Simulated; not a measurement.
AlPNH6: results and run times by method

AlPNH6 (SMILES [NH2+]=[PH+][AlH3-]) has 9 atoms, and is taken here with a charge of +1 and with spin multiplicity 1. A run at the r²SCAN-D4/def2-SVP level (80 basis functions) finished in 1.4 s, on 2 threads of an Arm Neoverse V1. Every run below took under ten seconds.

Neighbour distances include: Al–P 2.67 Å, P–N 1.62 Å, P–H 1.41 Å, Al–H 1.53 to 1.70 Å. Single points, run with an electronic-structure code. Each run used 2 threads of an Arm Neoverse V1.

Method     Basis                    Energy (hartree)  Wall time  Notes
r²SCAN-D4  def2-SVP (80 functions)  −641.50507        1.4 s      no search from other starts
HF         STO-3G (29 functions)    −632.91545        0.10 s

No cost ratio is given, since the runs differ in settings.

The r²SCAN-D4/def2-SVP run was launched with:
    dft run input.yaml --threads 2 --pin off --max-ram 4350MiB --events-out events.jsonl --progress --plain --runs-dir runs

Times are wall-clock times, each measured once on a shared host, where other jobs can slow it. The program was a development build of December 2026, and later builds may differ in speed. Unless noted, its times include a search for a lower state from other starts. Results belong to these settings; their convergence is not shown here.
